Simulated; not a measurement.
# How long does r²SCAN take for CH2OSbSi?

CH2OSbSi (SMILES C1[O][Sb]=[Si]1) has 6 atoms, and is taken here as neutral and with spin multiplicity 2. A run at the r²SCAN-D4/def2-SVP level (82 basis functions) finished in 9.9 s, on 1 thread of an Arm Neoverse V2. Every run below took under a minute.

Neighbour distances include: Si–Sb 2.62 Å, Sb–O 2.03 Å, Si–C 1.95 Å, C–O 1.40 Å. Single points, computed with an electronic-structure code. Settings: unrestricted. Each one ran with 1 thread of an Arm Neoverse V2.

| Method | Basis | Energy (hartree) | Wall time | Notes |
| --- | --- | --- | --- | --- |
| r²SCAN-D4 | def2-SVP (82 functions) | −644.02500 | 9.9 s | no search from other starts; core potential |
| HF | STO-3G (48 functions) | −6649.31944 | 9.3 s |  |

No ratio is drawn from the two times, since the runs differ in settings.

The r²SCAN-D4/def2-SVP run was launched with `dft run input.yaml --threads 1 --pin off --max-ram 2610MiB --events-out events.jsonl --progress --plain --runs-dir runs`.

Each time is the wall time of a single run on a shared host, where other jobs can slow it. The program was a development build of December 2026, and later builds may differ in speed. Unless noted, its times include a search for a lower state from other starts. The results hold for the settings shown, and need not be converged.
